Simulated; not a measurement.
# What PBE and HSE06 cost for Y16O24Cl

The system is a supercell of composition Y16O24Cl. A run at the HSE06 level (41 atoms, 1×1×1 shifted k mesh) needed 2.1 min, on 8 threads of an Intel Xeon Platinum 8375C (Ice Lake), building on an earlier run.

Cell: 41 atoms, edges of 9.229 Å, angles of 109.5°, 14.76 Å³ per atom. Single points with forces, run with an electronic-structure code. Settings: a 1×1×1 shifted k mesh; spin-polarised; total moment held. Each run used 8 threads of an Intel Xeon Platinum 8375C (Ice Lake).

| Method | Basis | Gap (eV) | Largest force (eV/Å) | Net moment (μB) | Wall time | Notes |
| --- | --- | --- | --- | --- | --- | --- |
| PBE | PAW (an earlier set), 550 eV | 0.73 | 0.017 | 1.00 | 14 s |  |
| r²SCAN | PAW (an earlier set), 500 eV | 1.18 | 0.369 | 1.00 | 18 s |  |
| HSE06 | PAW (an earlier set), 420 eV | 2.33 | 0.643 | 1.00 | 2.1 min | started from an earlier run; also populations, field gradients and analysis of states |

No ratio to PBE is drawn for r²SCAN or HSE06, since the runs differ in settings.

The HSE06 run was launched with `dft run input.yaml --threads 8 --pin off --max-ram 18841MiB --backend cpu --events-out ev --progress --plain --runs-dir out`.

Times are wall-clock times, each measured once on a host shared with other jobs, which makes it rough. The program was a development build of December 2026, and later builds may differ in speed. With spin, its times can include a search for a lower state. Gaps lie between the cell's highest filled and lowest empty level on the k mesh. The 1×1×1 mesh is coarse, and a denser one would cost more. Results belong to these settings; their convergence is not shown here.
